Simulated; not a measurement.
The cost of calculations on Ti2H7O7F

Ti2H7O7F has 17 atoms, and is taken here as neutral and with spin multiplicity 1. A run at the CCSD(T)/def2-TZVPP level took 65 s, on one NVIDIA H100 GPU and 4 threads of an AMD EPYC 7R13 (Zen 3). Every run below took under five minutes.

Neighbour distances: Ti–Ti 3.37 Å, Ti–O 1.69 to 1.96 Å, Ti–H 2.35 to 2.38 Å, O–H 0.96 to 1.14 Å. No bond of normal length joins Ti2H7O7 and F, which come within 1.22 Å. The geometry comes from a search for a transition state. Single points, computed with an electronic-structure code. Settings: def2-TZVPP. Each one ran with one NVIDIA H100 GPU and 4 threads of an AMD EPYC 7R13 (Zen 3).

Method     Energy (hartree)  Dipole (D)  Wall time  Notes
PBE-D4     −2329.27988       4.18        5.7 s      also forces
r²SCAN-D4  −2329.99426       4.33        4.7 s      also forces
B3LYP-D4   −2330.37497       4.39        3.6 s      also forces
PBE0-D4    −2329.25426       4.43        3.7 s      also forces
ωB97M-V    −2329.99711       4.46        5.8 s      also forces
B2PLYP     −2329.60640       –           4.8 s
MP2        −2327.91062       –           3.5 s
CCSD(T)    −2328.02725       –           65 s

No ratio to PBE-D4 is drawn for the higher levels, because of different settings or a GPU on a shared host.

Each time is the wall time of a single run on a shared host, where other jobs can slow it. Other jobs may have used the GPU too. The times of the program are those of a development build of December 2026. Unless noted, its times include a search for a lower state from other starts. The results hold for the settings shown, and need not be converged.
